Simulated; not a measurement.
# C3H9BS at 8 levels of theory: results, times and hardware

C3H9BS has 14 atoms, and is taken here as neutral and with spin multiplicity 1. A run at the CCSD(T)/def2-TZVPP level (292 basis functions) took 4.1 min, on 4 threads of an Arm Neoverse V1. Every run below took under five minutes.

Neighbour distances include: C–S 1.89 Å, B–S 2.06 Å, C–C 1.51 Å, B–C 1.56 Å. Single points, run with an electronic-structure code. Each run used 4 threads of an Arm Neoverse V1.

| Method | Basis | Energy (hartree) | Correlation energy (hartree) | HOMO–LUMO gap (eV) | Dipole (D) | Wall time | Notes |
| --- | --- | --- | --- | --- | --- | --- | --- |
| PBE-D4 | def2-TZVPP (292 functions) | −542.45760 | – | 5.39 | 2.18 | 3.2 s | also forces |
| r²SCAN-D4 | def2-TZVPP (292 functions) | −542.71694 | – | 5.92 | 2.19 | 6.0 s | also forces |
| B3LYP-D4 | def2-TZVPP (292 functions) | −542.88225 | – | 7.14 | 2.12 | 6.5 s | also forces |
| PBE0-D4 | def2-TZVPP (292 functions) | −542.52040 | – | 7.60 | – | 3.7 s |  |
| ωB97X-V | def2-TZVPP (292 functions) | −542.73678 | – | 12.05 | – | 10 s |  |
| B2PLYP | def2-TZVPP (292 functions) | −542.56007 | – | – | – | 7.5 s | 9 frozen orbitals |
| MP2 | def2-QZVPP (568 functions) | −542.00359 | −0.88101 | – | – | 34 s | 9 frozen orbitals |
| CCSD(T) | def2-TZVPP (292 functions) | −542.02671 | −0.92218 | – | – | 4.1 min | 9 frozen orbitals |

With matching settings and hardware, r²SCAN-D4/def2-TZVPP took about 1.9 times as long as PBE-D4/def2-TZVPP, and B3LYP-D4/def2-TZVPP about 2.0 times. No ratio to PBE-D4/def2-TZVPP is drawn for the other higher levels, since the runs differ in settings.

The CCSD(T)/def2-TZVPP run was launched with `dft run in.yaml --threads 4 --pin off --events-out ev --progress --plain --max-ram 10444MiB`.

Times are wall-clock times, each measured once on a shared host, where other jobs can slow it. The times of the program are those of a development build of December 2026. Unless noted, its times include a search for a lower state from other starts. The results hold for the settings shown, and need not be converged.
